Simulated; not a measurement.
# The cost of calculations on MnPd5

The system is a crystal of composition MnPd5. A relaxation of cell and atoms at the r²SCAN level (6 atoms, 12×12×8 k mesh) took 25 min, on 1 thread of an Arm Neoverse V1.

Starting cell: 6 atoms, space group P6/mmm, edges of 5.144, 5.144 and 4.289 Å, angles of 90°, 90° and 120°, 16.38 Å³ per atom. Relaxation of cell and atoms, computed with an electronic-structure code. Further output: populations. Settings: plane waves to 500 eV with PAW; a 12×12×8 k mesh; spin-polarised. r²SCAN took 25 min on 1 thread of an Arm Neoverse V1. Result: relaxed volume 16.92 Å³/atom, no gap, net moment 5.33 μB.

Starting cell: 6 atoms, space group P6/mmm, edges of 5.107, 5.107 and 4.254 Å, angles of 90°, 90° and 120°, 16.01 Å³ per atom. Relaxation of cell and atoms, run with an electronic-structure code. Further output: populations and fields on a grid. Settings: plane waves to 420 eV with PAW; a 12×12×8 k mesh; spin-polarised. PBEsol took 11 min on 1 thread of an Arm Neoverse V1. Result: relaxed volume 16.48 Å³/atom, no gap, net moment 4.91 μB.

The r²SCAN run was launched with `dft run input.yaml --threads 1 --pin off --max-ram 2560MiB --backend cpu --events-out ev --progress --plain --runs-dir out`.

Each time is the wall time of a single run on a shared host, where other jobs can slow it. The program was a development build of December 2026, and later builds may differ in speed. With spin, its times can include a search for a lower state. Some runs may not have reached the lowest state. Results belong to these settings; their convergence is not shown here.
